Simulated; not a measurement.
# The cost of calculations on C4H4F3NOSi

C4H4F3NOSi (SMILES FC(F)(F)c1cnc([SiH3])o1) has 14 atoms, and is taken here as neutral and with spin multiplicity 1. A run at the CCSD(T)/def2-SVP level (164 basis functions) finished in 4.1 min, on 2 threads of an Intel Xeon at 2.5 GHz (Skylake/Cascade Lake). Every run below took under five minutes.

Neighbour distances include: Si–C 1.89 Å, C–F 1.34 Å, C–O 1.35 to 1.37 Å, C–N 1.31 to 1.37 Å. Single points, run with an electronic-structure code. Hardware for each run: 2 threads of an Intel Xeon at 2.5 GHz (Skylake/Cascade Lake).

| Method | Basis | Energy (hartree) | Correlation energy (hartree) | Wall time | Notes |
| --- | --- | --- | --- | --- | --- |
| MP2 | def2-TZVPP (377 functions) | −872.50597 | −1.91032 | 66 s | 14 frozen orbitals |
| CCSD(T) | def2-SVP (164 functions) | −871.38393 | −1.59137 | 4.1 min | 14 frozen orbitals |

No cost ratio is given, since the runs differ in settings.

Another geometry was used too. Neighbour distances include: Si–C 1.89 Å, C–F 1.34 Å, C–O 1.34 to 1.35 Å, C–N 1.30 to 1.35 Å. Single point, run with an electronic-structure code. Settings: def2-SVP (164 functions); no search from other starts. r²SCAN-D4 took 7.8 s on 2 threads of an Intel Xeon at 2.5 GHz (Skylake/Cascade Lake). Result: energy −872.97979 hartree, HOMO–LUMO gap 4.99 eV.

The CCSD(T)/def2-SVP run was launched with `dft run input.yaml --threads 2 --pin off --max-ram 5220MiB --events-out events.jsonl --progress --plain --runs-dir runs`.

Times are wall-clock times, each measured once on a shared host, where other jobs can slow it. The times of the program are those of a development build of December 2026. Unless noted, its times include a search for a lower state from other starts. Results belong to these settings; their convergence is not shown here.
